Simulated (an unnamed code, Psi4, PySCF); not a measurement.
# How long does CCSD(T) take for GeBr2?

GeBr2 (SMILES [Br][Ge][Br]) has 3 atoms, and is taken here as neutral and with spin multiplicity 1. A run at the CCSD(T)/def2-TZVPP level (144 basis functions) finished in 7.0 s in the unnamed code, on 4 threads of an Arm Neoverse V1.

Neighbour distances: Ge–Br 2.34 Å. Single points, run with the unnamed code. Hardware for each run: 4 threads of an Arm Neoverse V1.

| Method | Basis | Energy (hartree) | Correlation energy (hartree) | HOMO–LUMO gap (eV) | Dipole (D) | Wall time | Notes |
| --- | --- | --- | --- | --- | --- | --- | --- |
| LDA | def2-TZVPP (144 functions) | −7215.14169 | – | 2.79 | – | 0.75 s |  |
| revPBE-D4 | def2-TZVPP (144 functions) | −7224.81666 | – | 2.87 | – | 1.1 s |  |
| B97M-V | def2-TZVPP (144 functions) | −7224.08760 | – | 3.21 | – | 5.5 s |  |
| r²SCAN-D4 | def2-TZVPP (144 functions) | −7225.36779 | – | 3.12 | 1.66 | 3.4 s | also forces |
| HF | 6-31G (81 functions) | −7219.20086 | – | – | 3.17 | 1.1 s | also forces |
| HSE06-D4 | def2-TZVPP (144 functions) | −7224.56362 | – | 3.82 | – | 2.4 s |  |
| PBE0-D4 | def2-TZVPP (144 functions) | −7224.55362 | – | 4.58 | – | 2.1 s |  |
| r²SCANh-D4 | def2-TZVPP (144 functions) | −7225.35758 | – | 3.78 | – | 3.5 s |  |
| B2PLYP | def2-TZVPP (144 functions) | −7224.27365 | – | – | – | 3.2 s | 27 frozen orbitals |
| MP2 | def2-QZVPP (267 functions) | −7222.10437 | −1.67070 | – | – | 10 s | 27 frozen orbitals |
| RPA@PBE | def2-TZVPP (144 functions) | −7221.37700 | −1.14266 | – | – | 2.5 s | 27 frozen orbitals |
| CCSD(T) | def2-TZVPP (144 functions) | −7221.09983 | −0.80670 | – | – | 7.0 s | 27 frozen orbitals |

On like hardware and at like settings, B2PLYP/def2-TZVPP took about 2.9 times as long as revPBE-D4/def2-TZVPP, RPA@PBE/def2-TZVPP about 2.2 times and CCSD(T)/def2-TZVPP about 6.4 times. No ratio to revPBE-D4/def2-TZVPP is drawn for r²SCAN-D4/def2-TZVPP or MP2/def2-QZVPP, since the runs differ in settings.

Neighbour distances at the start: Ge–Br 2.37 Å. Geometry optimisations, run with the unnamed code.

| Method | Basis | Energy (hartree) | Dipole (D) | Wall time | Hardware | Notes |
| --- | --- | --- | --- | --- | --- | --- |
| PBE-D4 | def2-SVP (96 functions) | −7223.44203 | 1.64 | 4.8 s | 2 threads, Intel Xeon at 2.7 GHz |  |
| r²SCAN-D4 | def2-TZVPP (144 functions) | −7225.36779 | 1.67 | 12 s | 4 threads, Intel Xeon at 2.7 GHz |  |
| B3LYP-D4 | def2-TZVPP (144 functions) | −7225.51743 | 2.02 | 13 s | 4 threads, Intel Xeon at 2.7 GHz |  |
| B2PLYP | def2-TZVPP (144 functions) | −7224.27370 | – | 1.9 min | 4 threads, Intel Xeon at 2.5 GHz (Skylake/Cascade Lake) | 27 frozen orbitals |

No ratio to PBE-D4/def2-SVP is drawn for r²SCAN-D4/def2-TZVPP, B3LYP-D4/def2-TZVPP or B2PLYP/def2-TZVPP, since the runs differ in hardware and settings.

Neighbour distances: Ge–Br 2.34 Å. Single points, run with PySCF 2.14.0. Settings: def2-TZVPP (144 functions). Each one ran with 1 thread of an AMD EPYC 7R43 (Zen 3).

| Method | Energy (hartree) | Correlation energy (hartree) | HOMO–LUMO gap (eV) | Dipole (D) | Notes |
| --- | --- | --- | --- | --- | --- |
| PBE-D4 | −7224.32953 | – | 2.84 | 1.65 |  |
| r²SCAN-D4 | −7225.36777 | – | 3.12 | 1.66 |  |
| ωB97M-V | −7225.00777 | – | 8.49 | 1.98 |  |
| B2PLYP | −7224.27365 | – | – | – | 27 frozen orbitals |
| MP2 | −7221.06227 | −0.76915 | – | – | 27 frozen orbitals |

No ratio to PBE-D4 is drawn for the higher levels, since the runs differ in settings.

Neighbour distances: Ge–Br 2.34 Å. Single points, run with Psi4 1.11. Settings: density fitting. Each run used 2 threads of an AMD EPYC 7R43 (Zen 3).

| Method | Basis | Energy (hartree) | Correlation energy (hartree) | HOMO–LUMO gap (eV) | Dipole (D) | Notes |
| --- | --- | --- | --- | --- | --- | --- |
| PBE-D4 | def2-TZVPP (144 functions) | −7224.32959 | – | 2.84 | 1.65 |  |
| r²SCAN-D4 | def2-TZVPP (144 functions) | −7225.36789 | – | 3.12 | 1.66 |  |
| B3LYP-D4 | def2-TZVPP (144 functions) | −7225.51712 | – | 4.19 | 1.88 |  |
| MP2 | def2-QZVPP (267 functions) | −7222.10381 | −1.67029 | – | – | 27 frozen orbitals; density fitting for correlation |
| CCSD(T) | def2-TZVPP (144 functions) | −7221.10058 | −0.80760 | – | – | 27 frozen orbitals; density fitting for correlation |

No ratio to PBE-D4/def2-TZVPP is drawn for the higher levels, since the runs differ in settings.

The CCSD(T)/def2-TZVPP (unnamed code) run was launched with `dft run in.yaml --threads 4 --pin off --events-out ev --progress --plain --max-ram 10444MiB`.

Each time is the wall time of a single run on a shared host, where other jobs can slow it. The times of the unnamed code are those of a development build of December 2026. Unless noted, its times include a search for a lower state from other starts. Results belong to these settings; their convergence is not shown here.
